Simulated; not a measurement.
# What PBE and r²SCAN cost for BeTiF4

The system is a crystal of composition BeTiF4. A run at the r²SCAN level (6 atoms, 12×12×4 k mesh) took 17 s, on 1 thread of an Intel Xeon at 2.7 GHz. Every run below took under a minute.

Cell: 6 atoms, space group P-3m1, edges of 2.715, 2.715 and 11.272 Å, angles of 90°, 90° and 120°, 12.00 Å³ per atom. Single points with forces and stress, computed with an electronic-structure code. Settings: a 12×12×4 k mesh; no spin polarisation. Hardware for each run: 1 thread of an Intel Xeon at 2.7 GHz.
- PBE (plane waves to 420 eV with PAW; also bands on a path, DOS, Bader charges, populations and fields on a grid): 57 s; no gap, pressure 0.0 GPa, largest force 0.000 eV/Å
- r²SCAN (plane waves to 500 eV with PAW): 17 s; no gap, pressure −3.7 GPa, largest force 0.297 eV/Å

No ratio is drawn from the two times, since the runs differ in settings.

The r²SCAN run was launched with `dft run input.yaml --threads 1 --pin off --max-ram 2560MiB --backend cpu --events-out ev --progress --plain --runs-dir out`.

Times are wall-clock times, each measured once on a host shared with other jobs, which makes it rough. The program was a development build of December 2026, and later builds may differ in speed. Results belong to these settings; their convergence is not shown here.
